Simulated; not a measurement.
How long does HSE06 take for PbTe?

The system is a periodic cell of composition PbTe. A run at the HSE06 level (64 atoms, 1×1×1 k mesh) took 3.9 min, on one NVIDIA H100 GPU and 2 threads of an AMD EPYC 7R13 (Zen 3).

Cell: 64 atoms, space group Fm-3m, edges of 12.880 Å, angles of 90°, 33.39 Å³ per atom. Single points with forces, populations and analysis of states, computed with an electronic-structure code. Settings: a 1×1×1 k mesh; no spin polarisation. Each one ran with one NVIDIA H100 GPU and 2 threads of an AMD EPYC 7R13 (Zen 3).

Method  Basis        Gap (eV)  Wall time  Notes
PBEsol  PAW, 420 eV  0.61      18 s       also stress and fields on a grid
r²SCAN  PAW, 500 eV  0.99      29 s       also fields on a grid
HSE06   PAW, 420 eV  1.14      3.9 min

No ratio to PBEsol is drawn for r²SCAN or HSE06, since the runs differ in settings. From PBEsol to HSE06 the gap goes from 0.61 to 1.14 eV.

The HSE06 run was launched with:
    dft run in.yaml --threads 2 --pin off --max-ram 20900MiB --runs-dir r --events-out ev --progress --plain --backend cuda --devices 0, --max-vram 18GiB

Times are wall-clock times, each measured once on a host shared with other jobs, which makes it rough. Other jobs may have used the GPU too. The program was a development build of December 2026, and later builds may differ in speed. Gaps are read on the k mesh, which can miss the band edges. Results belong to these settings; their convergence is not shown here.
